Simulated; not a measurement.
# C2H8AlNS: results and run times by method

C2H8AlNS has 13 atoms, and is taken here as neutral and with spin multiplicity 1. A run at the CCSD(T)/def2-SVP level (118 basis functions) took 6.3 s, on 2 threads of an Intel Xeon 6975P-C (Granite Rapids).

Neighbour distances include: Al–S 2.76 Å, C–S 1.85 Å, Al–N 1.78 Å, Al–C 1.96 Å. Single points, run with an electronic-structure code. Each one ran with 2 threads of an Intel Xeon 6975P-C (Granite Rapids).
- MP2 (def2-TZVPP, 289 functions; 13 frozen orbitals): 6.6 s; energy −775.24613 hartree, correlation energy −0.83128 hartree
- CCSD(T) (def2-SVP, 118 functions; 13 frozen orbitals): 6.3 s; energy −774.77529 hartree, correlation energy −0.74105 hartree

No cost ratio is given, since the runs differ in settings.

Another geometry was used too. Neighbour distances include: Al–S 2.53 Å, C–S 1.88 Å, Al–N 1.78 Å, Al–C 1.99 to 2.01 Å. Single point, computed with an electronic-structure code. Settings: def2-SVP (118 functions); no search from other starts. r²SCAN-D4 took 1.3 s on 2 threads of an Intel Xeon 6975P-C (Granite Rapids). Result: energy −776.00550 hartree, HOMO–LUMO gap 5.05 eV.

The CCSD(T)/def2-SVP run was launched with `dft run input.yaml --threads 2 --pin off --max-ram 5220MiB --events-out events.jsonl --progress --plain --runs-dir runs`.

Times are wall-clock times, each measured once on a shared host, where other jobs can slow it. The program was a development build of December 2026, and later builds may differ in speed. Unless noted, its times include a search for a lower state from other starts. Results belong to these settings; their convergence is not shown here.
